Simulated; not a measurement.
# The cost of calculations on AlSi6

AlSi6 has 7 atoms, and is taken here as neutral and with spin multiplicity 2. A run at the CCSD(T)/def2-SVP level (126 basis functions) needed 35 s, on 4 threads of an Intel Xeon at 2.5 GHz, building on an earlier run. Every run below took under five minutes.

Neighbour distances: Si–Si 2.28 to 2.72 Å, Al–Si 2.43 to 2.84 Å. Single points, run with an electronic-structure code. Settings: unrestricted; no search from other starts. Each one ran with 4 threads of an Intel Xeon at 2.5 GHz.

| Method | Basis | Energy (hartree) | Correlation energy (hartree) | Dipole (D) | Wall time | Notes |
| --- | --- | --- | --- | --- | --- | --- |
| PBE-D4 | def2-TZVP (259 functions) | −1978.43694 | – | 1.13 | 15 s | started from an earlier run; also forces |
| revPBE-D4 | def2-TZVP (259 functions) | −1979.06028 | – | – | 15 s | started from an earlier run |
| r²SCAN-D4 | def2-TZVP (259 functions) | −1979.21914 | – | – | 37 s | started from an earlier run |
| HF | STO-3G (63 functions) | −1952.33499 | – | – | 2.4 s |  |
| PBE0-D4 | def2-TZVP (259 functions) | −1978.58288 | – | – | 38 s | started from an earlier run |
| r²SCANh-D4 | def2-TZVP (259 functions) | −1979.20160 | – | – | 65 s | started from an earlier run |
| ωB97X-V | def2-TZVP (259 functions) | −1979.00964 | – | – | 1.7 min | started from an earlier run |
| MP2 | def2-TZVP (259 functions) | −1976.17406 | −0.76073 | – | 39 s | 35 frozen orbitals; started from an earlier run |
| CCSD(T) | def2-SVP (126 functions) | −1975.43027 | −0.70407 | – | 35 s | 35 frozen orbitals; started from an earlier run |

No ratio to PBE-D4/def2-TZVP is drawn for the higher levels, since the runs differ in settings. ⟨S²⟩ of the unrestricted determinant reaches 1.11, against 0.75 for a pure spin state.

The CCSD(T)/def2-SVP run was launched with `dft run in.yaml --threads 4 --pin off --events-out ev --progress --plain --max-ram 4787MiB`.

Each time is the wall time of a single run on a shared host, where other jobs can slow it. The program was a development build of December 2026, and later builds may differ in speed. The results hold for the settings shown, and need not be converged.
